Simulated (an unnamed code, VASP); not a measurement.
# How long does r²SCAN take for NaO4I?

The system is a crystal of composition NaO4I. A relaxation of cell and atoms at the r²SCAN+rVV10 level (6 atoms, 4×4×8 k mesh) finished in 43 s in the unnamed code, on 2 threads of an AMD EPYC 7R13 (Zen 3).

Starting cell: 6 atoms, space group Cmmm, edges of 5.118, 5.118 and 3.079 Å, angles of 90°, 90° and 95.1°, 13.39 Å³ per atom. Relaxation of cell and atoms, computed with the unnamed code. Settings: plane waves to 500 eV with PAW; a 4×4×8 k mesh; no spin polarisation. r²SCAN+rVV10 took 43 s on 2 threads of an AMD EPYC 7R13 (Zen 3). Result: relaxed volume 12.81 Å³/atom, gap 1.21 eV.

The cell is the same as at the start above. Single point with forces, stress and fields on a grid, computed with VASP 6.6.1. Settings: plane waves to 600 eV with PAW (I, Na_pv, O); a 4×4×6 k mesh; no spin polarisation; PBEsol. Result: gap 0.53 eV, pressure −0.1 GPa, largest force 0.021 eV/Å.

The r²SCAN+rVV10 run was launched with `dft run input.yaml --threads 2 --pin off --max-ram 20275MiB --backend cpu --events-out ev --progress --plain --runs-dir out`.

Each time is the wall time of a single run on a shared host, where other jobs can slow it. The unnamed code was a development build of December 2026, and later builds may differ in speed. Gaps are read on the k mesh, which can miss the band edges. Results belong to these settings; their convergence is not shown here.
